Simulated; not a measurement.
# Ti14PtSi32: results and run times by method

The system is a supercell of composition Ti14PtSi32. A run at the r²SCAN level (47 atoms, 2×2×2 k mesh) needed 45 s, on 8 threads of an Intel Xeon Platinum 8259CL (Cascade Lake). Every run below took under a minute.

Cell: 47 atoms, edges of 9.568, 9.568 and 9.814 Å, angles of 104.3°, 104.3° and 119.7°, 14.48 Å³ per atom. Single points with forces, run with an electronic-structure code. Settings: a 2×2×2 k mesh; no spin polarisation. Each run used 8 threads of an Intel Xeon Platinum 8259CL (Cascade Lake).
- LDA (plane waves to 420 eV with PAW (an earlier set)): 19 s; no gap, largest force 0.134 eV/Å
- PBEsol (plane waves to 420 eV with PAW (an earlier set)): 19 s; no gap, largest force 0.070 eV/Å
- r²SCAN (plane waves to 500 eV with PAW (an earlier set)): 45 s; no gap, largest force 0.100 eV/Å

No ratio to LDA is drawn for r²SCAN, since the runs differ in settings.

The r²SCAN run was launched with `dft run input.yaml --threads 8 --pin off --max-ram 18841MiB --backend cpu --events-out ev --progress --plain --runs-dir out`.

Each time is the wall time of a single run on a shared host, where other jobs can slow it. The program was a development build of December 2026, and later builds may differ in speed. Results belong to these settings; their convergence is not shown here.
